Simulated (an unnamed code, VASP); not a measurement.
# What HSE06 cost for In4SbAs3

The system is a periodic cell of composition In4SbAs3. A run at the HSE06 level (64 atoms, 1×1×1 shifted k mesh) needed 83 s in the unnamed code, on one NVIDIA GB300 GPU and 8 threads of an Arm Neoverse V2.

Cell: 64 atoms, space group Cm, edges of 12.387 Å, angles of 90°, 29.70 Å³ per atom. Single point with forces, populations and analysis of states, run with the unnamed code. Settings: plane waves to 420 eV with PAW; a 1×1×1 shifted k mesh; no spin polarisation; symmetry off. HSE06 took 83 s on one NVIDIA GB300 GPU and 8 threads of an Arm Neoverse V2. Result: largest force 0.025 eV/Å.

At one k point in this cell, the results of HSE06 may be off.

The cell is the same as above. Single point with forces and stress, computed with VASP 6.6.1. Settings: plane waves to 500 eV with PAW (As, In_d, Sb); a 1×1×1 shifted k mesh; no spin polarisation; symmetry off; PBEsol with 1 MPI rank on an Intel Xeon 6975P-C (Granite Rapids). Result: gap 0.87 eV, pressure 0.1 GPa, largest force 0.019 eV/Å.

The HSE06 run was launched with `dft run in.yaml --threads 8 --pin off --max-ram 118750MiB --runs-dir r --events-out ev --progress --plain --backend cuda --devices 0,`.

Each time is the wall time of a single run on a shared host, where other jobs can slow it. Other jobs may have used the GPU too. The unnamed code was a development build of December 2026, and later builds may differ in speed. Gaps are read on the k mesh, which can miss the band edges. Results belong to these settings; their convergence is not shown here.
